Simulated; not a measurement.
C3H6F4Si: results and run times by method

C3H6F4Si (SMILES C[SiH](F)CC(F)(F)F) has 14 atoms, and is taken here as neutral and with spin multiplicity 3, which need not be its ground state. A run at the PBE0/def2-SVPD level (224 basis functions) finished in 52 s, on 2 threads of an Intel Xeon 6975P-C (Granite Rapids).

Neighbour distances include: Si–F 1.63 Å, Si–C 1.86 to 1.90 Å, C–F 1.34 to 1.35 Å, C–C 1.51 Å. Single point, run with an electronic-structure code. Settings: def2-SVPD (224 functions); unrestricted. PBE0 took 52 s on 2 threads of an Intel Xeon 6975P-C (Granite Rapids). Result: energy −805.51325 hartree.

Another geometry was used too. Neighbour distances include: Si–F 1.61 Å, Si–C 1.88 to 1.92 Å, C–F 1.34 to 1.35 Å, C–C 1.50 Å. Single point, run with an electronic-structure code. Settings: def2-SVP (146 functions); unrestricted; no search from other starts. r²SCAN-D4 took 6.9 s on 4 threads of an Arm Neoverse V1. Result: energy −805.85283 hartree.

The PBE0/def2-SVPD run was launched with:
    dft run input.yaml --threads 2 --pin off --max-ram 5220MiB --events-out events.jsonl --progress --plain --runs-dir runs

Each time is the wall time of a single run on a host shared with other jobs, which makes it rough. The times of the program are those of a development build of December 2026. Unless noted, its times include a search for a lower state from other starts. The results hold for the settings shown, and need not be converged.
